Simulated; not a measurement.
# How long does r²SCAN take for PrCu2?

The system is a crystal of composition PrCu2. A run at the r²SCAN level (6 atoms, 8×8×8 k mesh) needed 88 s, on 4 threads of an Arm Neoverse V2. Every run below took under ten minutes.

Starting cell: 6 atoms, space group Imma, edges of 5.624 Å, angles of 134.9°, 99.4° and 97.5°, 19.38 Å³ per atom. Relaxation of cell and atoms, computed with an electronic-structure code. Settings: plane waves to 660 eV with PAW (another set); a 10×10×10 k mesh; no spin polarisation. PBE took 5.9 min on 4 threads of an Arm Neoverse V2. Result: relaxed volume 20.17 Å³/atom, no gap.

Another cell: 6 atoms, space group Imma, edges of 5.543 Å, angles of 133°, 100.6° and 97.7°, 19.02 Å³ per atom. Single point with forces and stress, computed with an electronic-structure code. Settings: plane waves to 500 eV with PAW; an 8×8×8 k mesh; no spin polarisation. r²SCAN took 88 s on 4 threads of an Arm Neoverse V2. Result: no gap, pressure −4.3 GPa, largest force 0.174 eV/Å.

The r²SCAN run was launched with `dft run input.yaml --threads 4 --pin off --max-ram 7168MiB --backend cpu --events-out ev --progress --plain --runs-dir out`.

Each time is the wall time of a single run on a shared host, where other jobs can slow it. The times of the program are those of a development build of December 2026. The results hold for the settings shown, and need not be converged.
